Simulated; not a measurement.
# C2H3Al at 2 levels of theory: results, times and hardware

C2H3Al (SMILES C=[CH][Al]) has 6 atoms, and is taken here as neutral and with spin multiplicity 3, which need not be its ground state. A run at the PBE0/def2-TZVPD level (144 basis functions) finished in 20 s, on 2 threads of an Intel Xeon at 2.5 GHz (Skylake/Cascade Lake). Every run below took under a minute.

Neighbour distances: Al–C 1.97 Å, C–C 1.34 Å, C–H 1.09 to 1.10 Å. Single point, run with an electronic-structure code. Settings: def2-TZVPD (144 functions); unrestricted. PBE0 took 20 s on 2 threads of an Intel Xeon at 2.5 GHz (Skylake/Cascade Lake). Result: energy −320.12452 hartree.

Another geometry was used too. Neighbour distances: Al–C 2.00 Å, C–C 1.34 Å, C–H 1.08 to 1.10 Å. Single point, computed with an electronic-structure code. Settings: def2-SVP (61 functions); unrestricted; no search from other starts. r²SCAN-D4 took 6.0 s on 2 threads of an Intel Xeon at 2.5 GHz (Skylake/Cascade Lake). Result: energy −320.09527 hartree.

The PBE0/def2-TZVPD run was launched with `dft run input.yaml --threads 2 --pin off --max-ram 4350MiB --events-out events.jsonl --progress --plain --runs-dir runs`.

Times are wall-clock times, each measured once on a shared host, where other jobs can slow it. The times of the program are those of a development build of December 2026. Unless noted, its times include a search for a lower state from other starts. Results belong to these settings; their convergence is not shown here.
